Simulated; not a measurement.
What PBE and CCSDT(Q) cost for CGe2

CGe2 has 3 atoms, and is taken here as neutral and with spin multiplicity 1. A run at the CCSDT(Q)/cc-pVDZ level (68 basis functions) took 19 s, on 1 thread of an Intel Xeon Platinum 8259CL (Cascade Lake). Every run below took under a minute.

Neighbour distances: Ge–Ge 2.48 Å, Ge–C 1.83 to 1.97 Å. Single points, computed with an electronic-structure code. Each run used 1 thread of an Intel Xeon Platinum 8259CL (Cascade Lake).

Method         Basis                      Energy (hartree)  Correlation energy (hartree)  Dipole (D)  Wall time  Notes
LDA            cc-pVDZ (68 functions)     −4185.27852       –                             –           4.4 s      unrestricted
PBE            cc-pVDZ (68 functions)     −4191.27102       –                             –           7.5 s      unrestricted
r²SCAN         cc-pVDZ (68 functions)     −4191.88924       –                             1.43        42 s       unrestricted; also forces
HF             cc-pVDZ (68 functions)     −4188.42488       –                             –           14 s       unrestricted
B3LYP          cc-pVDZ (68 functions)     −4192.02856       –                             –           10 s       unrestricted
PBE0           cc-pVDZ (68 functions)     −4191.36391       –                             1.59        25 s       unrestricted; also forces
ωB97M-V        cc-pVDZ (68 functions)     −4191.70292       –                             1.69        26 s       unrestricted; also forces
B2PLYP         cc-pVDZ (68 functions)     −4191.06858       –                             –           31 s       29 frozen orbitals; unrestricted
MP2            cc-pVDZ (68 functions)     −4188.70352       −0.29561                      –           3.1 s      29 frozen orbitals; unrestricted; no search from other starts
RPA@PBE        cc-pVDZ (68 functions)     −4188.83972       −0.47571                      –           13 s       29 frozen orbitals; unrestricted
MRCISD+Q(8,8)  cc-pVDZ (68 functions)     −4188.73864       –                             –           21 s       frozen core
CCSD(T)        cc-pVDZ (68 functions)     −4188.73892       −0.33101                      –           7.5 s      29 frozen orbitals; also forces
CCSD(T)        def2-mTZVP (91 functions)  −4188.81091       −0.34151                      –           6.0 s      29 frozen orbitals
CCSDT(Q)       cc-pVDZ (68 functions)     −4188.74233       −0.33441                      –           19 s       29 frozen orbitals

On like hardware and at like settings, CCSDT(Q)/cc-pVDZ took about 0.88 times as long as MRCISD+Q(8,8)/cc-pVDZ. A ratio under one can come from fewer iterations or a quieter host. No ratio to MRCISD+Q(8,8)/cc-pVDZ is drawn for CCSD(T)/cc-pVDZ or CCSD(T)/def2-mTZVP, since the runs differ in settings. ⟨S²⟩ of the unrestricted determinant reaches 0.94, against 0.00 for a pure spin state. CCSDT(Q)/cc-pVDZ lies 3.41 millihartree below CCSD(T)/cc-pVDZ.

The CCSDT(Q)/cc-pVDZ run was launched with:
    dft run in.yaml --threads 1 --pin off --events-out ev --progress --plain --max-ram 2393MiB

Times are wall-clock times, each measured once on a host shared with other jobs, which makes it rough. The program was a development build of December 2026, and later builds may differ in speed. Unless noted, its times include a search for a lower state from other starts. Results belong to these settings; their convergence is not shown here.
